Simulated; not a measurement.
How long does CCSD(T) take for C2H6OS2?

C2H6OS2 (SMILES CC(O)(S)S) has 11 atoms, and is taken here as neutral and with spin multiplicity 1. A run at the CCSD(T)/def2-TZVPP level (261 basis functions) finished in 2.2 min, on 4 threads of an Arm Neoverse V2. Every run below took under five minutes.

Neighbour distances include: C–S 1.83 to 1.84 Å, C–O 1.39 Å, C–C 1.51 Å, S–H 1.34 Å. Single points, computed with an electronic-structure code. Hardware for each run: 4 threads of an Arm Neoverse V2.

Method     Basis                       Energy (hartree)  Correlation energy (hartree)  HOMO–LUMO gap (eV)  Dipole (D)  Wall time  Notes
PBE-D4     def2-TZVPP (261 functions)  −950.99594        –                             4.37                0.68        2.3 s      also forces
r²SCAN-D4  def2-TZVPP (261 functions)  −951.37799        –                             4.86                0.71        4.2 s      also forces
B3LYP-D4   def2-TZVPP (261 functions)  −951.56719        –                             6.09                0.80        4.2 s      also forces
PBE0-D4    def2-TZVPP (261 functions)  −951.06967        –                             6.57                –           2.8 s
ωB97X-V    def2-TZVPP (261 functions)  −951.34734        –                             11.10               –           7.0 s
B2PLYP     def2-TZVPP (261 functions)  −951.13481        –                             –                   –           4.8 s      13 frozen orbitals
MP2        def2-QZVPP (491 functions)  −950.27932        −1.02222                      –                   –           20 s       13 frozen orbitals
CCSD(T)    def2-TZVPP (261 functions)  −950.26932        −1.04206                      –                   –           2.2 min    13 frozen orbitals

On like hardware and at like settings, r²SCAN-D4/def2-TZVPP took about 1.8 times as long as PBE-D4/def2-TZVPP, and B3LYP-D4/def2-TZVPP about 1.8 times. No ratio to PBE-D4/def2-TZVPP is drawn for the other higher levels, since the runs differ in settings.

The CCSD(T)/def2-TZVPP run was launched with:
    dft run in.yaml --threads 4 --pin off --events-out ev --progress --plain --max-ram 10444MiB

Each time is the wall time of a single run on a shared host, where other jobs can slow it. The times of the program are those of a development build of December 2026. Unless noted, its times include a search for a lower state from other starts. The results hold for the settings shown, and need not be converged.
